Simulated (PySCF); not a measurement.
# What HCTH407 and PBE0 cost for C4H10BNO2

C4H10BNO2 (SMILES COB(OC)C1CN1) has 18 atoms, and is taken here as neutral and with spin multiplicity 1. An NMR calculation at the PBE0/pcSseg-1 level (186 basis functions) needed 34 s in PySCF, on 1 thread of an Intel Xeon Platinum 8375C (Ice Lake). Every run below took under a minute.

Neighbour distances include: C–O 1.40 to 1.41 Å, B–O 1.36 Å, C–N 1.43 to 1.46 Å, C–C 1.49 Å. NMR calculations with field gradients, computed with PySCF 2.14.0 (with in-house routines). Settings: density fitting. Each run used 1 thread of an Intel Xeon Platinum 8375C (Ice Lake).

| Method | Basis | Mean C shielding (ppm) | Mean H shielding (ppm) | HOMO–LUMO gap (eV) | Wall time | Notes |
| --- | --- | --- | --- | --- | --- | --- |
| HCTH407 | IGLO-II (236 functions) | 148.5 | 29.26 | 5.34 | 47 s |  |
| PBE0 | pcSseg-1 (186 functions) | 150.3 | 28.93 | 7.72 | 34 s | also fields on a grid |

No ratio is drawn from the two times, since the runs differ in settings.

Each time is the wall time of a single run on a host shared with other jobs, which makes it rough. The results hold for the settings shown, and need not be converged.
